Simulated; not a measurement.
C4H11BN2: results and run times by method

C4H11BN2 (SMILES CB(N)NC1CC1) has 18 atoms, and is taken here as neutral and with spin multiplicity 1. A run at the r²SCAN-D4/def2-SVP level (153 basis functions) took 2.0 s, on 4 threads of an Arm Neoverse V1. Every run below took under ten seconds.

Neighbour distances include: C–N 1.42 Å, C–C 1.50 to 1.51 Å, B–N 1.41 Å, B–C 1.59 Å. Single points, computed with an electronic-structure code. Hardware for each run: 4 threads of an Arm Neoverse V1.

Method     Basis                     Energy (hartree)  Wall time  Notes
r²SCAN-D4  def2-SVP (153 functions)  −293.06742        2.0 s      no search from other starts
HF         STO-3G (46 functions)     −287.94827        0.20 s

No cost ratio is given, since the runs differ in settings.

The r²SCAN-D4/def2-SVP run was launched with:
    dft run input.yaml --threads 4 --pin off --max-ram 7830MiB --events-out events.jsonl --progress --plain --runs-dir runs

Times are wall-clock times, each measured once on a shared host, where other jobs can slow it. The program was a development build of December 2026, and later builds may differ in speed. Unless noted, its times include a search for a lower state from other starts. The results hold for the settings shown, and need not be converged.
